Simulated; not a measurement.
CH5BSSi: results and run times by method

CH5BSSi (SMILES C[SiH]1BS1) has 9 atoms, and is taken here as neutral and with spin multiplicity 1. A run at the CCSD(T)/def2-TZVPP level (216 basis functions) took 68 s, on 2 threads of an Arm Neoverse V2. Every run below took under five minutes.

Neighbour distances include: Si–S 2.17 Å, B–S 1.77 Å, Si–C 1.86 Å, B–Si 1.93 Å. Single points, run with an electronic-structure code. Hardware for each run: 2 threads of an Arm Neoverse V2.

Method     Basis                       Energy (hartree)  Correlation energy (hartree)  HOMO–LUMO gap (eV)  Dipole (D)  Wall time  Notes
LDA        def2-TZVPP (216 functions)  −750.50848        –                             3.26                –           1.5 s
BLYP-D4    def2-TZVPP (216 functions)  −753.68355        –                             3.42                –           3.0 s
B97M-V     def2-TZVPP (216 functions)  −753.55833        –                             3.85                –           12 s
r²SCAN-D4  def2-TZVPP (216 functions)  −753.62217        –                             3.80                1.71        6.5 s      also forces
BHLYP-D4   def2-TZVPP (216 functions)  −753.68082        –                             7.37                –           3.9 s
HSE06-D4   def2-TZVPP (216 functions)  −753.35633        –                             4.58                –           3.8 s
PBE0-D4    def2-TZVPP (216 functions)  −753.37526        –                             5.36                –           3.7 s
PBE-QIDH   def2-TZVPP (216 functions)  −753.18636        –                             –                   –           6.5 s      12 frozen orbitals
MP2        def2-QZVPP (404 functions)  −752.62113        −0.60935                      –                   –           22 s       12 frozen orbitals
RPA@PBE    def2-TZVPP (216 functions)  −752.93762        −0.99502                      –                   –           4.9 s      12 frozen orbitals
CCSD(T)    def2-TZVPP (216 functions)  −752.63335        −0.64419                      –                   –           68 s       12 frozen orbitals

On like hardware and at like settings, PBE-QIDH/def2-TZVPP took about 4.3 times as long as LDA/def2-TZVPP, RPA@PBE/def2-TZVPP about 3.2 times and CCSD(T)/def2-TZVPP about 45 times. No ratio to LDA/def2-TZVPP is drawn for r²SCAN-D4/def2-TZVPP or MP2/def2-QZVPP, since the runs differ in settings.

The CCSD(T)/def2-TZVPP run was launched with:
    dft run in.yaml --threads 2 --pin off --events-out ev --progress --plain --max-ram 4352MiB

Each time is the wall time of a single run on a shared host, where other jobs can slow it. The program was a development build of December 2026, and later builds may differ in speed. Unless noted, its times include a search for a lower state from other starts. Results belong to these settings; their convergence is not shown here.
